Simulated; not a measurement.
# What r²SCAN and CCSD(T) cost for C2H5In

C2H5In (SMILES [CH2-][In][CH3]) has 8 atoms, and is taken here with a charge of −1 and with spin multiplicity 2. A run at the CCSD(T)/def2-SVPD level (112 basis functions) took 1.7 min, on 2 threads of an Intel Xeon at 2.5 GHz (Skylake/Cascade Lake). Every run below took under five minutes.

Neighbour distances: In–C 2.19 to 2.29 Å, C–H 1.10 to 1.11 Å. Single points, run with an electronic-structure code. Settings: unrestricted; core potential. Hardware for each run: 2 threads of an Intel Xeon at 2.5 GHz (Skylake/Cascade Lake).
- PBE0 (def2-TZVPD, 175 functions; also forces): 21 s; energy −269.22225 hartree
- MP2 (def2-TZVPPD, 215 functions; 6 frozen orbitals): 42 s; energy −268.44340 hartree, correlation energy −0.62533 hartree
- CCSD(T) (def2-SVPD, 112 functions; 6 frozen orbitals): 1.7 min; energy −268.17013 hartree, correlation energy −0.44568 hartree

No ratio to PBE0/def2-TZVPD is drawn for MP2/def2-TZVPPD or CCSD(T)/def2-SVPD, since the runs differ in settings. The highest filled level lies above zero in at least one run, where the extra charge is then held only by the finite basis. ⟨S²⟩ of the unrestricted determinant reaches 1.12, against 0.75 for a pure spin state.

Another geometry was used too. Neighbour distances: In–C 2.25 to 2.41 Å, C–H 1.10 to 1.12 Å. Single point, computed with an electronic-structure code. Settings: def2-SVPD (112 functions); unrestricted; no search from other starts; core potential. r²SCAN-D4 took 10 s on 2 threads of an Intel Xeon at 2.5 GHz (Skylake/Cascade Lake). Result: energy −269.24912 hartree.

The CCSD(T)/def2-SVPD run was launched with `dft run input.yaml --threads 2 --pin off --max-ram 4350MiB --events-out events.jsonl --progress --plain --runs-dir runs`.

Each time is the wall time of a single run on a shared host, where other jobs can slow it. The times of the program are those of a development build of December 2026. Unless noted, its times include a search for a lower state from other starts. The results hold for the settings shown, and need not be converged.
